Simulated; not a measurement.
# C5H4Cl3F: results and run times by method

C5H4Cl3F (SMILES FC(CCl)=C(Cl)C=CCl) has 13 atoms, and is taken here as neutral and with spin multiplicity 1. A run at the CCSD(T)/def2-SVP level (158 basis functions) took 42 s, on 4 threads of an Arm Neoverse V2.

Neighbour distances: C–Cl 1.72 to 1.81 Å, C–F 1.33 Å, C–C 1.35 to 1.48 Å, C–H 1.09 to 1.10 Å. Single points, run with an electronic-structure code. Each one ran with 4 threads of an Arm Neoverse V2.
- MP2 (def2-TZVPP, 368 functions; 21 frozen orbitals): 12 s; energy −1671.30991 hartree, correlation energy −1.61636 hartree
- CCSD(T) (def2-SVP, 158 functions; 21 frozen orbitals): 42 s; energy −1670.23662 hartree, correlation energy −1.35948 hartree

No cost ratio is given, since the runs differ in settings.

Another geometry was used too. Neighbour distances: C–Cl 1.71 to 1.79 Å, C–F 1.35 Å, C–C 1.33 to 1.49 Å, C–H 1.08 to 1.09 Å. Single point, computed with an electronic-structure code. Settings: def2-SVP (158 functions); no search from other starts. r²SCAN-D4 took 2.1 s on 4 threads of an Arm Neoverse V2. Result: energy −1672.43568 hartree.

The CCSD(T)/def2-SVP run was launched with `dft run input.yaml --threads 4 --pin off --max-ram 7830MiB --events-out events.jsonl --progress --plain --runs-dir runs`.

Times are wall-clock times, each measured once on a host shared with other jobs, which makes it rough. The program was a development build of December 2026, and later builds may differ in speed. Unless noted, its times include a search for a lower state from other starts. The results hold for the settings shown, and need not be converged.
